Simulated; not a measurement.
# C4H4BBrSe at 3 levels of theory: results, times and hardware

C4H4BBrSe (SMILES Bc1c[se]cc1Br) has 11 atoms, and is taken here as neutral and with spin multiplicity 1. A run at the CCSD(T)/def2-SVP level (154 basis functions) took 2.4 min, on 2 threads of an Intel Xeon at 2.5 GHz (Skylake/Cascade Lake). Every run below took under five minutes.

Neighbour distances include: C–Br 1.89 Å, C–Se 1.85 to 1.87 Å, C–C 1.37 to 1.45 Å, B–C 1.54 Å. Single points, run with an electronic-structure code. Each one ran with 2 threads of an Intel Xeon at 2.5 GHz (Skylake/Cascade Lake).

| Method | Basis | Energy (hartree) | Correlation energy (hartree) | Wall time | Notes |
| --- | --- | --- | --- | --- | --- |
| MP2 | def2-TZVPP (307 functions) | −5152.04432 | −1.28195 | 44 s | 23 frozen orbitals |
| CCSD(T) | def2-SVP (154 functions) | −5151.09201 | −1.14112 | 2.4 min | 23 frozen orbitals |

No cost ratio is given, since the runs differ in settings.

Another geometry was used too. Neighbour distances include: C–Br 1.89 Å, C–Se 1.84 to 1.86 Å, C–C 1.36 to 1.43 Å, B–C 1.54 Å. Single point, run with an electronic-structure code. Settings: def2-SVP (154 functions); no search from other starts. r²SCAN-D4 took 9.3 s on 2 threads of an Intel Xeon at 2.5 GHz (Skylake/Cascade Lake). Result: energy −5154.49758 hartree, HOMO–LUMO gap 3.38 eV.

The CCSD(T)/def2-SVP run was launched with `dft run input.yaml --threads 2 --pin off --max-ram 5220MiB --events-out events.jsonl --progress --plain --runs-dir runs`.

Times are wall-clock times, each measured once on a host shared with other jobs, which makes it rough. The program was a development build of December 2026, and later builds may differ in speed. Unless noted, its times include a search for a lower state from other starts. Results belong to these settings; their convergence is not shown here.
